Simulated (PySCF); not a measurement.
# C7H11Gd at 2 levels of theory: results, times and hardware

C7H11Gd has 19 atoms, and is taken here with a charge of −1 and with spin multiplicity 1. A run at the M06-L level (184 basis functions) finished in 80 s in PySCF, on 4 threads of an Intel Xeon at 2.5 GHz (Skylake/Cascade Lake), building on an earlier run.

Neighbour distances: Gd–C 2.67 to 2.97 Å, C–C 1.41 to 1.42 Å, C–H 1.09 to 1.11 Å. Single points with forces, run with PySCF 2.14.0. Settings: Gd lcecp-0-SVP with ECP54, C def2-SVP, H def2-SVP (184 functions); density fitting; 8 f electrons in the core, outside the multiplicity; started from an earlier run. Hardware for each run: 4 threads of an Intel Xeon at 2.5 GHz (Skylake/Cascade Lake).
- M06-L: 80 s; energy −303.04757 hartree, HOMO–LUMO gap 2.91 eV
- TPSS: 66 s; energy −303.14030 hartree, HOMO–LUMO gap 2.38 eV

No ratio is drawn from the two times, because of a start from an earlier run. The highest filled level lies above zero in at least one run, where the extra charge is then held only by the finite basis.

The M06-L run was launched with `OMP_NUM_THREADS=4 python run.py`.

Times are wall-clock times, each measured once on a host shared with other jobs, which makes it rough. The results hold for the settings shown, and need not be converged.
